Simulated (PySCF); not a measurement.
# Timings for C9H10O2: revPBE and mPW1PW91

C9H10O2 (SMILES C=Cc1cc(=O)c(CC)co1) has 21 atoms, and is taken here as neutral and with spin multiplicity 1. An NMR calculation at the mPW1PW91/6-31G* level (174 basis functions) needed 38 s in PySCF, on 1 thread of an Intel Xeon Platinum 8375C (Ice Lake).

Neighbour distances: C–O 1.22 to 1.35 Å, C–C 1.33 to 1.52 Å, C–H 1.08 to 1.10 Å. NMR calculation, run with PySCF 2.14.0 (with in-house routines). Settings: 6-31G* (174 functions); density fitting. mPW1PW91 took 38 s on 1 thread of an Intel Xeon Platinum 8375C (Ice Lake). Result: mean C shielding 87.0 ppm, mean H shielding 28.28 ppm, HOMO–LUMO gap 5.20 eV.

The geometry is the same as above. Single point, run with PySCF 2.14.0 (with in-house routines). Settings: 6-31G* (174 functions); density fitting. revPBE took 44 s on 1 thread of an Intel Xeon Platinum 8375C (Ice Lake). Result: energy −499.23381 hartree, HOMO–LUMO gap 2.63 eV, dipole 3.45 D.

Each time is the wall time of a single run on a host shared with other jobs, which makes it rough. Results belong to these settings; their convergence is not shown here.
